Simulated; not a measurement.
# What r²SCAN and B97 cost for C3H6BBr

C3H6BBr has 11 atoms, and is taken here with a charge of −1 and with spin multiplicity 2. A run at the B97/def2-TZVPD level (259 basis functions) took 2.1 min, on 4 threads of an Arm Neoverse N1.

Neighbour distances: B–Br 1.87 Å, C–C 1.51 to 1.56 Å, B–C 1.51 to 1.52 Å, C–H 1.09 Å. Single points, computed with an electronic-structure code. Settings: unrestricted. Each one ran with 4 threads of an Arm Neoverse N1.
- r²SCAN (aug-cc-pVTZ, 381 functions; no search from other starts; also forces): 32 s; energy −2716.91027 hartree
- B97 (def2-TZVPD, 259 functions): 2.1 min; energy −2716.78710 hartree

No cost ratio is given, since the runs differ in settings.

The B97/def2-TZVPD run was launched with `dft run in.yaml --threads 4 --pin off --events-out ev --progress --plain --max-ram 10444MiB`.

Each time is the wall time of a single run on a shared host, where other jobs can slow it. The program was a development build of December 2026, and later builds may differ in speed. Unless noted, its times include a search for a lower state from other starts. The results hold for the settings shown, and need not be converged.
